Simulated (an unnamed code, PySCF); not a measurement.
# The cost of calculations on C4H11O

C4H11O (SMILES CC(C)(C)[OH2+]) has 16 atoms, and is taken here with a charge of +1 and with spin multiplicity 1. A run at the CCSD(T)/def2-SVP level (125 basis functions) took 7.2 s in the unnamed code, on 2 threads of an Intel Xeon 6975P-C (Granite Rapids).

Neighbour distances: C–O 1.68 Å, C–C 1.51 Å, O–H 0.99 Å, C–H 1.11 Å. Single points, computed with the unnamed code. Each one ran with 2 threads of an Intel Xeon 6975P-C (Granite Rapids).

| Method | Basis | Energy (hartree) | Correlation energy (hartree) | HOMO–LUMO gap (eV) | Wall time | Notes |
| --- | --- | --- | --- | --- | --- | --- |
| PBE0 | def2-SVPD (191 functions) | −233.56502 | – | 9.70 | 3.6 s | also forces |
| MP2 | def2-TZVPP (309 functions) | −233.52142 | −0.94441 | – | 6.0 s | 5 frozen orbitals |
| CCSD(T) | def2-SVP (125 functions) | −233.16998 | −0.85670 | – | 7.2 s | 5 frozen orbitals |

No ratio to PBE0/def2-SVPD is drawn for MP2/def2-TZVPP or CCSD(T)/def2-SVP, since the runs differ in settings.

Another geometry was used too. Neighbour distances: C–O 1.61 Å, C–C 1.50 to 1.51 Å, O–H 0.98 Å, C–H 1.10 Å. Single points, run with PySCF 2.14.0 (with in-house routines). Settings: def2-TZVP (221 functions); density fitting. Each run used 1 thread of an Intel Xeon at 2.6 GHz.

| Method | Energy (hartree) | HOMO–LUMO gap (eV) |
| --- | --- | --- |
| PBE-D3(BJ) | −233.78686 | 7.26 |
| TPSS-D3(BJ) | −234.13766 | 7.65 |
| PBE0-D3(BJ) | −233.81796 | 9.75 |

The CCSD(T)/def2-SVP run was launched with `dft run input.yaml --threads 2 --pin off --max-ram 4350MiB --events-out events.jsonl --progress --plain --runs-dir runs`.

Each time is the wall time of a single run on a host shared with other jobs, which makes it rough. The unnamed code was a development build of December 2026, and later builds may differ in speed. Unless noted, its times include a search for a lower state from other starts. The results hold for the settings shown, and need not be converged.
